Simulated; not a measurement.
# Timings for VO2F: PBE, G₀W₀@PBE and more

The system is a crystal of composition VO2F. A run at the G₀W₀@PBE level (4 atoms, 4×4×4 k mesh) finished in 3.7 min, on 2 threads of an Arm Neoverse V2.

Cell: 4 atoms, space group Cm, edges of 5.114, 5.114 and 4.222 Å, angles of 115°, 115° and 35.4°, 14.33 Å³ per atom. Single points, run with an electronic-structure code. Settings: no spin polarisation.

| Method | Basis | k mesh | Gap (eV) | Pressure (GPa) | Largest force (eV/Å) | Wall time | Hardware | Notes |
| --- | --- | --- | --- | --- | --- | --- | --- | --- |
| PBE | PAW, 420 eV | 8×8×8 | 2.69 | 5.0 | 0.536 | 11 s | 2 threads, Intel Xeon Platinum 8259CL (Cascade Lake) | also forces, stress and bands on a path |
| r²SCAN | PAW, 500 eV | 8×8×8 | 2.98 | 0.8 | 0.053 | 27 s | 2 threads, Intel Xeon Platinum 8259CL (Cascade Lake) | also forces, stress and bands on a path |
| HSE06 | PAW, 420 eV | 4×4×4 | 4.16 | −1.3 | 1.211 | 40 s | 4 threads, Arm Neoverse N1 | also forces and stress |
| HSE06 | PAW, 420 eV | 6×6×6 | 4.20 | −1.3 | 1.209 | 1.9 min | 4 threads, Arm Neoverse V2 | also forces, stress and bands on a path |
| G₀W₀@HSE06 | PAW, 420 eV | 4×4×4 | 5.48 | – | – | 5.8 min | 2 threads, Arm Neoverse V2 | 215 empty bands; screening to 140 eV; contour deformation |
| G₀W₀@PBE | PAW, 420 eV | 4×4×4 | 5.03 | – | – | 3.7 min | 2 threads, Arm Neoverse V2 | 215 empty bands; screening to 140 eV; contour deformation |
| G₀W₀@r²SCAN | PAW, 500 eV | 4×4×4 | 5.07 | – | – | 18 min | 2 threads, Arm Neoverse V2 | 396 empty bands; screening to 210 eV; contour deformation |

No ratio to PBE is drawn for the higher levels, since the runs differ in hardware or settings. The 5.48 eV of G₀W₀@HSE06 is a quasiparticle gap; its starting point has 4.16 eV.

Starting cell: 4 atoms, space group Cm, edges of 5.340, 5.340 and 4.274 Å, angles of 115.1°, 115.1° and 34°, 15.27 Å³ per atom. Relaxation of cell and atoms, computed with an electronic-structure code. Settings: plane waves to 500 eV with PAW; a 6×6×6 k mesh; no spin polarisation. r²SCAN took 39 s on 2 threads of an Arm Neoverse V2. Result: relaxed volume 15.30 Å³/atom, gap 3.06 eV.

The G₀W₀@PBE run was launched with `dft run input.yaml --threads 2 --pin off --max-ram 3686MiB --backend cpu --events-out ev --progress --plain --runs-dir out`.

Times are wall-clock times, each measured once on a shared host, where other jobs can slow it. The program was a development build of December 2026, and later builds may differ in speed. Gaps are read on the k mesh, which can miss the band edges. The results hold for the settings shown, and need not be converged.
